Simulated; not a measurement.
# BH2S2: results and run times by method

BH2S2 has 5 atoms, and is taken here with a charge of −1 and with spin multiplicity 1. A run at the B3LYP5/def2-TZVPP level (143 basis functions) needed 1.6 s, on 2 threads of an AMD EPYC 7R13 (Zen 3). Every run below took under ten seconds.

Neighbour distances: B–S 1.75 Å, S–H 1.36 Å. Single points with forces, computed with an electronic-structure code. Each one ran with 2 threads of an AMD EPYC 7R13 (Zen 3).
- B3LYP5 (def2-TZVPP, 143 functions): 1.6 s; energy −822.36267 hartree
- ωB97X (6-31++G**, 74 functions; density fitting): 1.6 s; energy −822.38517 hartree

No cost ratio is given, since the runs differ in settings.

The B3LYP5/def2-TZVPP run was launched with `dft run in.yaml --threads 2 --pin off --events-out ev --progress --plain --max-ram 32768MiB --backend cpu`.

Each time is the wall time of a single run on a shared host, where other jobs can slow it. The times of the program are those of a development build of December 2026. Unless noted, its times include a search for a lower state from other starts. Results belong to these settings; their convergence is not shown here.
